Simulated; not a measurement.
WIn63P64 at 2 levels of theory: results, times and hardware

The system is a supercell of composition WIn63P64. A run at the HSE06 level (128 atoms, 1×1×1 shifted k mesh) needed 10 min, on one NVIDIA GB200 GPU and 8 threads of an Arm Neoverse V2.

Cell: 128 atoms, edges of 16.626 Å, angles of 60°, 25.39 Å³ per atom. Single point with forces, populations and analysis of states, run with an electronic-structure code. Settings: plane waves to 420 eV with PAW; a 1×1×1 shifted k mesh; spin-polarised; symmetry off. HSE06 took 10 min on one NVIDIA GB200 GPU and 8 threads of an Arm Neoverse V2. Result: largest force 0.454 eV/Å.

At one k point in this cell, the results of HSE06 may be off.

Starting cell: 128 atoms, edges of 16.626 Å, angles of 60°, 25.39 Å³ per atom. Its atoms' positions may differ from those above. Relaxation of the atoms, computed with an electronic-structure code. Further output: populations. Settings: plane waves to 420 eV with PAW; a 1×1×1 shifted k mesh; spin-polarised; symmetry off. PBEsol took 22 s on one NVIDIA GB200 GPU and 8 threads of an Arm Neoverse V2. Result: no gap, net moment 1.00 μB.

The HSE06 run was launched with:
    dft run in.yaml --threads 8 --pin off --max-ram 118750MiB --runs-dir r --events-out ev --progress --plain --backend cuda --devices 0, --max-vram 170GiB

Each time is the wall time of a single run on a host shared with other jobs, which makes it rough. Other jobs may have used the GPU too. The times of the program are those of a development build of December 2026. With spin, its times can include a search for a lower state. The 1×1×1 mesh is coarse, and a denser one would cost more. The results hold for the settings shown, and need not be converged.
